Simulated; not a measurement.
# Sn5GeO6: results and run times by method

The system is a crystal of composition Sn5GeO6. A run at the r²SCAN level (12 atoms, 8×8×2 k mesh) finished in 54 s, on 4 threads of an Intel Xeon Gold 6455B (Sapphire Rapids). Every run below took under a minute.

Cell: 12 atoms, space group P4mm, edges of 3.830, 3.830 and 14.973 Å, angles of 90°, 18.30 Å³ per atom. Single points with forces and stress, computed with an electronic-structure code. Settings: no spin polarisation. Each one ran with 4 threads of an Intel Xeon Gold 6455B (Sapphire Rapids).
- PBE (plane waves to 420 eV with PAW; 4×4×1 mesh): 1.3 s; gap 0.75 eV, pressure 0.1 GPa, largest force 0.012 eV/Å
- r²SCAN (plane waves to 500 eV with PAW; 8×8×2 mesh; also bands on a path, DOS and populations): 54 s; gap 0.90 eV, pressure −3.9 GPa, largest force 0.528 eV/Å

No cost ratio is given, since the runs differ in settings.

The r²SCAN run was launched with `dft run input.yaml --threads 4 --pin off --max-ram 8192MiB --backend cpu --events-out ev --progress --plain --runs-dir out`.

Times are wall-clock times, each measured once on a host shared with other jobs, which makes it rough. The times of the program are those of a development build of December 2026. Gaps are read on the k mesh, which can miss the band edges. Results belong to these settings; their convergence is not shown here.
